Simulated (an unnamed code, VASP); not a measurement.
# What r²SCAN cost for ZrSnTe3

The system is a crystal of composition ZrSnTe3. A relaxation of cell and atoms at the r²SCAN+rVV10 level (10 atoms, 4×4×4 k mesh) finished in 3.4 min in the unnamed code, on 4 threads of an Arm Neoverse V1.

Starting cell: 10 atoms, space group R3c, edges of 7.719 Å, angles of 58.9°, 31.73 Å³ per atom. Relaxation of cell and atoms, computed with the unnamed code. Settings: plane waves to 500 eV with PAW; a 4×4×4 k mesh; no spin polarisation. r²SCAN+rVV10 took 3.4 min on 4 threads of an Arm Neoverse V1. Result: relaxed volume 32.73 Å³/atom, gap 0.07 eV.

The cell is the same as at the start above. Single point with forces and stress, computed with VASP 6.6.1. Settings: plane waves to 500 eV with PAW (Sn_d, Te, Zr_sv); a 4×4×4 k mesh; no spin polarisation; PBEsol. Result: no gap, pressure 0.0 GPa, largest force 0.007 eV/Å.

The r²SCAN+rVV10 run was launched with `dft run input.yaml --threads 4 --pin off --max-ram 4608MiB --backend cpu --events-out ev --progress --plain --runs-dir out`.

Each time is the wall time of a single run on a shared host, where other jobs can slow it. The unnamed code was a development build of December 2026, and later builds may differ in speed. Gaps are read on the k mesh, which can miss the band edges. The results hold for the settings shown, and need not be converged.
